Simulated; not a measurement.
How long does CCSD(T) take for CH3OSSi?

CH3OSSi has 7 atoms, and is taken here with a charge of −1 and with spin multiplicity 1. A run at the CCSD(T)/def2-TZVPPD level (227 basis functions) took 2.0 min, on 2 threads of an Arm Neoverse V1. Every run below took under five minutes.

Neighbour distances: Si–O 1.56 Å, Si–C 1.66 Å, S–H 1.34 to 1.44 Å, C–H 1.08 Å. No bond of normal length joins CHOSi and H2S, which come within 1.53 Å. Single points, run with an electronic-structure code. Settings: def2-TZVPPD (227 functions). Each one ran with 2 threads of an Arm Neoverse V1.

Method     Energy (hartree)  Correlation energy (hartree)  HOMO–LUMO gap (eV)  Wall time  Notes
PBE-D4     −802.42729        –                             –                   3.1 s
r²SCAN-D4  −802.75187        –                             –                   6.0 s
B3LYP-D4   −802.91564        –                             –                   4.1 s
PBE0-D4    −802.47097        –                             3.73                4.3 s
ωB97M-V    −802.77548        –                             –                   14 s
CCSD(T)    −801.73603        −0.80497                      –                   2.0 min    12 frozen orbitals

On like hardware and at like settings, r²SCAN-D4 took about 2.0 times as long as PBE-D4, ωB97M-V about 4.4 times and CCSD(T) about 39 times.

The CCSD(T) run was launched with:
    dft run in.yaml --threads 2 --pin off --events-out ev --progress --plain --max-ram 4352MiB

Times are wall-clock times, each measured once on a shared host, where other jobs can slow it. The program was a development build of December 2026, and later builds may differ in speed. Unless noted, its times include a search for a lower state from other starts. The results hold for the settings shown, and need not be converged.
